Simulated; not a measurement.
# CrCd16Si15P32 at 2 levels of theory: results, times and hardware

The system is a supercell of composition CrCd16Si15P32 with a charge of +1 per cell. A run at the HSE06 level (64 atoms, 1×1×1 shifted k mesh) took 83 s, on one NVIDIA GB300 GPU and 8 threads of an Arm Neoverse V2. Every run below took under five minutes.

Cell: 64 atoms, edges of 11.289, 11.289 and 10.501 Å, angles of 90°, 20.91 Å³ per atom. Single point with forces, populations and analysis of states, computed with an electronic-structure code. Settings: plane waves to 420 eV with PAW; a 1×1×1 shifted k mesh; spin-polarised; symmetry off. HSE06 took 83 s on one NVIDIA GB300 GPU and 8 threads of an Arm Neoverse V2. Result: largest force 0.752 eV/Å.

At one k point in this cell, the results of HSE06 may be off. The forces show that the atoms are well away from equilibrium.

Starting cell: 64 atoms, edges of 11.289, 11.289 and 10.501 Å, angles of 90°, 20.91 Å³ per atom. Its atoms' positions may differ from those above. Relaxation of the atoms, computed with an electronic-structure code. Further output: populations. Settings: plane waves to 420 eV with PAW; a 1×1×1 shifted k mesh; spin-polarised; symmetry off. PBEsol took 13 s on one NVIDIA GB300 GPU and 8 threads of an Arm Neoverse V2. Result: gap 0.34 eV, net moment 1.00 μB.

The HSE06 run was launched with `dft run in.yaml --threads 8 --pin off --max-ram 118750MiB --runs-dir r --events-out ev --progress --plain --backend cuda --devices 0,`.

Times are wall-clock times, each measured once on a host shared with other jobs, which makes it rough. Other jobs may have used the GPU too. The times of the program are those of a development build of December 2026. With spin, its times can include a search for a lower state. Gaps lie between the cell's highest filled and lowest empty level on the k mesh. The results hold for the settings shown, and need not be converged.
